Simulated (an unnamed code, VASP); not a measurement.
# HfCr3: results and run times by method

The system is a crystal of composition HfCr3. A run at the r²SCAN+U level (4 atoms, 9×9×9 k mesh) took 4.0 min in VASP, with 1 MPI rank on an Intel Xeon Platinum 8488C (Sapphire Rapids).

Starting cell: 4 atoms, space group Pm-3m, edges of 3.870 Å, angles of 90°, 14.49 Å³ per atom. Relaxation of cell and atoms, run with the unnamed code. Settings: plane waves to 420 eV with PAW; a 12×12×12 k mesh; no spin polarisation; PBE. Result: relaxed volume 14.45 Å³/atom, no gap.

Another cell: 4 atoms, space group Pm-3m, edges of 3.803 Å, angles of 90°, 13.75 Å³ per atom. Single point with fields on a grid, computed with VASP 6.6.1. Settings: plane waves to 550 eV with PAW (Cr_pv, Hf_pv); a 9×9×9 k mesh; no spin polarisation. r²SCAN+U (U = 3.97 eV on Cr) took 4.0 min with 1 MPI rank on an Intel Xeon Platinum 8488C (Sapphire Rapids). Result: no gap, pressure 16.6 GPa.

The time of r²SCAN+U includes a first step with PBE, which took 90 s.

Each step of the r²SCAN+U run was launched with `mpirun -np 1 vasp_std > vasp.out`.

Times are wall-clock times, each measured once on a shared host, where other jobs can slow it. The results hold for the settings shown, and need not be converged.
